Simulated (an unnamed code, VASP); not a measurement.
# Si32C at 4 levels of theory: results, times and hardware

The system is a supercell of composition Si32C.

Cell: 33 atoms, edges of 9.474 Å, angles of 109.5°, 19.84 Å³ per atom. Single points with forces, computed with the unnamed code. Settings: a 1×1×1 shifted k mesh; spin-polarised; total moment held. Each one ran with one NVIDIA H100 GPU and 2 threads of an AMD EPYC 7R13 (Zen 3).

| Method | Basis | Gap (eV) | Largest force (eV/Å) | Net moment (μB) | Wall time |
| --- | --- | --- | --- | --- | --- |
| LDA | PAW (an earlier set), 420 eV | none | 0.267 | 2.00 | 4.8 s |
| PBE | PAW (an earlier set), 550 eV | 0.13 | 0.005 | 2.00 | 3.7 s |
| r²SCAN | PAW (an earlier set), 500 eV | 0.48 | 0.197 | 2.00 | 5.9 s |

No ratio to PBE is drawn for r²SCAN, since the runs differ in settings.

Cell: 33 atoms, edges of 9.474 Å, angles of 109.5°, 19.84 Å³ per atom. Its atoms' positions may differ from those above. Single points with forces and stress, run with VASP 6.6.1. Settings: plane waves to 520 eV with PAW (C, Si); a 1×1×1 k mesh; no spin polarisation. Each run used 1 MPI rank on an Intel Xeon Platinum 8375C (Ice Lake).

| Method | Gap (eV) | Pressure (GPa) | Largest force (eV/Å) | Notes |
| --- | --- | --- | --- | --- |
| PBE | – | 0.9 | 0.012 |  |
| PBE0 | 1.55 | −1.4 | 0.347 | PRECFOCK = Fast |

Another structure of this composition, at the start: 33 atoms, edges of 9.429 Å, angles of 109.5°, 19.55 Å³ per atom. Relaxation of the atoms, run with the unnamed code. Further output: fields on a grid. Settings: plane waves to 500 eV with PAW; a 2×2×2 shifted k mesh; no spin polarisation. r²SCAN took 7.4 min on 8 threads of an Intel Xeon at 2.5 GHz (Skylake/Cascade Lake). Result: gap 0.28 eV.

Each step of the PBE0 run was launched with `mpirun -np 1 vasp_gam > vasp.out`.

Times are wall-clock times, each measured once on a host shared with other jobs, which makes it rough. Other jobs may have used the GPU too. The unnamed code was a development build of December 2026, and later builds may differ in speed. With spin, its times can include a search for a lower state. Gaps lie between the cell's highest filled and lowest empty level on the k mesh. The 1×1×1 mesh is coarse, and a denser one would cost more. Results belong to these settings; their convergence is not shown here.
